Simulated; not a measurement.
# CH4Si2: results and run times by method

CH4Si2 (SMILES [Si]=C[SiH3]) has 7 atoms, and is taken here as neutral and with spin multiplicity 1. A run at the PBE0/def2-TZVPD level (159 basis functions) needed 2.0 s, on 2 threads of an Arm Neoverse V2.

Neighbour distances: Si–C 1.77 to 1.86 Å, Si–H 1.47 to 1.48 Å, C–H 1.09 Å. Single points, run with an electronic-structure code. Hardware for each run: 2 threads of an Arm Neoverse V1.

| Method | Basis | Energy (hartree) | Wall time | Notes |
| --- | --- | --- | --- | --- |
| r²SCAN-D4 | def2-SVP (70 functions) | −619.11416 | 1.1 s | no search from other starts |
| HF | STO-3G (27 functions) | −610.81553 | 0.10 s |  |

No cost ratio is given, since the runs differ in settings.

Another geometry was used too. Neighbour distances: Si–C 1.78 to 1.83 Å, Si–H 1.50 to 1.52 Å, C–H 1.11 Å. Single point, run with an electronic-structure code. Settings: def2-TZVPD (159 functions). PBE0 took 2.0 s on 2 threads of an Arm Neoverse V2. Result: energy −619.14293 hartree.

The PBE0/def2-TZVPD run was launched with `dft run input.yaml --threads 2 --pin off --max-ram 4350MiB --events-out events.jsonl --progress --plain --runs-dir runs`.

Each time is the wall time of a single run on a shared host, where other jobs can slow it. The program was a development build of December 2026, and later builds may differ in speed. Unless noted, its times include a search for a lower state from other starts. Results belong to these settings; their convergence is not shown here.
